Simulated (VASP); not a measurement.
# How long does r²SCAN take for MoPbO3?

The system is a crystal of composition MoPbO3. A run at the r²SCAN level (5 atoms, 6×6×6 k mesh) took 84 s in VASP, with 1 MPI rank on an Intel Xeon Platinum 8375C (Ice Lake). Every run below took under five minutes.

Cell: 5 atoms, space group Pm-3m, edges of 4.108 Å, angles of 90°, 13.86 Å³ per atom. Single points, computed with VASP 6.6.1. Settings: a 6×6×6 k mesh.
- PBE (plane waves to 600 eV with PAW (Mo_sv, O, Pb_d); spin-polarised; also populations): 77 s with 1 MPI rank on an Intel Xeon Platinum 8488C (Sapphire Rapids); no gap, pressure −10.1 GPa, net moment 0.47 μB
- PBEsol (plane waves to 520 eV with PAW (Mo_sv, O, Pb_d); no spin polarisation): 26 s with 1 MPI rank on an Intel Xeon Platinum 8375C (Ice Lake); no gap, pressure −16.0 GPa
- r²SCAN (plane waves to 520 eV with PAW (Mo_sv, O, Pb_d); no spin polarisation): 84 s with 1 MPI rank on an Intel Xeon Platinum 8375C (Ice Lake); no gap, pressure −13.4 GPa

On like hardware and at like settings, r²SCAN took about 3.3 times as long as PBEsol. The time of r²SCAN includes a first step with PBE, which took 22 s. A busy host probably lengthened the run of PBE.

Each step of the r²SCAN run was launched with `mpirun -np 1 vasp_std > vasp.out`.

Times are wall-clock times, each measured once on a shared host, where other jobs can slow it. The results hold for the settings shown, and need not be converged.
